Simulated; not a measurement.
Si2H2SCl4 at 8 levels of theory: results, times and hardware

Si2H2SCl4 (SMILES Cl[SiH2]S[Si](Cl)(Cl)Cl) has 9 atoms, and is taken here as neutral and with spin multiplicity 1. A run at the CCSD(T)/def2-TZVPP level (322 basis functions) finished in 8.0 s, on one NVIDIA H100 GPU and 2 threads of an AMD EPYC 7R13 (Zen 3). Every run below took under ten seconds.

Neighbour distances: Si–Cl 2.03 to 2.04 Å, Si–S 2.11 to 2.14 Å, Si–H 1.48 Å. Single points, computed with an electronic-structure code. Each one ran with one NVIDIA H100 GPU and 2 threads of an AMD EPYC 7R13 (Zen 3).

Method     Basis                       Energy (hartree)  Correlation energy (hartree)  HOMO–LUMO gap (eV)  Dipole (D)  Wall time  Notes
PBE-D4     def2-TZVPP (322 functions)  −2818.33939       –                             5.37                1.20        3.1 s      also forces
r²SCAN-D4  def2-TZVPP (322 functions)  −2819.35545       –                             6.01                1.28        3.6 s      also forces
PBE0-D4    def2-TZVPP (322 functions)  −2818.57634       –                             7.57                –           4.1 s
ωB97M-V    def2-TZVPP (322 functions)  −2819.40552       –                             11.71               1.31        6.5 s      also forces
ωB97X-V    def2-TZVPP (322 functions)  −2819.12237       –                             12.12               –           4.9 s
B2PLYP     def2-TZVPP (322 functions)  −2818.65743       –                             –                   –           4.8 s      35 frozen orbitals
MP2        def2-QZVPP (550 functions)  −2816.27918       −1.27790                      –                   –           4.5 s      35 frozen orbitals
CCSD(T)    def2-TZVPP (322 functions)  −2816.22553       −1.30395                      –                   –           8.0 s      35 frozen orbitals

No ratio to PBE-D4/def2-TZVPP is drawn for the higher levels, because of different settings or a GPU on a shared host.

The CCSD(T)/def2-TZVPP run was launched with:
    dft run in.yaml --threads 2 --pin off --events-out ev --progress --plain --max-ram 22528MiB --backend cuda --devices 0, --max-vram 18GiB

Each time is the wall time of a single run on a host shared with other jobs, which makes it rough. Other jobs may have used the GPU too. The times of the program are those of a development build of December 2026. Unless noted, its times include a search for a lower state from other starts. The results hold for the settings shown, and need not be converged.
